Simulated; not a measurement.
# C3H5Al: results and run times by method

C3H5Al (SMILES [CH3][Al]1[CH]=[CH]1) has 9 atoms, and is taken here as neutral and with spin multiplicity 1. A run at the CCSD(T)/def2-TZVPP level (205 basis functions) finished in 50 s, on 2 threads of an Arm Neoverse V1. Every run below took under a minute.

Neighbour distances: Al–C 1.85 to 1.94 Å, C–C 1.37 Å, C–H 1.09 Å. Single points, run with an electronic-structure code. Each run used 2 threads of an Arm Neoverse V1.

| Method | Basis | Energy (hartree) | Correlation energy (hartree) | HOMO–LUMO gap (eV) | Dipole (D) | Wall time | Notes |
| --- | --- | --- | --- | --- | --- | --- | --- |
| BLYP-D4 | def2-TZVPP (205 functions) | −359.69496 | – | 3.97 | – | 2.2 s |  |
| revPBE-D4 | def2-TZVPP (205 functions) | −359.66788 | – | 4.08 | – | 2.2 s |  |
| B97M-V | def2-TZVPP (205 functions) | −359.68549 | – | 4.45 | – | 11 s |  |
| r²SCAN-D4 | def2-TZVPP (205 functions) | −359.63734 | – | 4.68 | 1.68 | 4.8 s | also forces |
| CAM-B3LYP-D4 | def2-TZVPP (205 functions) | −359.67446 | – | 8.15 | – | 3.3 s |  |
| HSE06-D4 | def2-TZVPP (205 functions) | −359.46517 | – | 5.21 | – | 3.0 s |  |
| PBE0-D4 | def2-TZVPP (205 functions) | −359.47861 | – | 5.98 | – | 2.8 s |  |
| B2PLYP | def2-TZVPP (205 functions) | −359.50992 | – | – | – | 5.5 s | 8 frozen orbitals |
| MP2 | def2-QZVPP (391 functions) | −359.02249 | −0.59791 | – | – | 18 s | 8 frozen orbitals |
| RPA@PBE | def2-TZVPP (205 functions) | −359.32422 | −0.95074 | – | – | 6.0 s | 8 frozen orbitals |
| CCSD(T) | def2-TZVPP (205 functions) | −359.03510 | −0.62255 | – | – | 50 s | 8 frozen orbitals |

With matching settings and hardware, B2PLYP/def2-TZVPP took about 2.5 times as long as BLYP-D4/def2-TZVPP, RPA@PBE/def2-TZVPP about 2.7 times and CCSD(T)/def2-TZVPP about 22 times. No ratio to BLYP-D4/def2-TZVPP is drawn for r²SCAN-D4/def2-TZVPP or MP2/def2-QZVPP, since the runs differ in settings.

The CCSD(T)/def2-TZVPP run was launched with `dft run in.yaml --threads 2 --pin off --events-out ev --progress --plain --max-ram 4352MiB`.

Each time is the wall time of a single run on a host shared with other jobs, which makes it rough. The program was a development build of December 2026, and later builds may differ in speed. Unless noted, its times include a search for a lower state from other starts. Results belong to these settings; their convergence is not shown here.
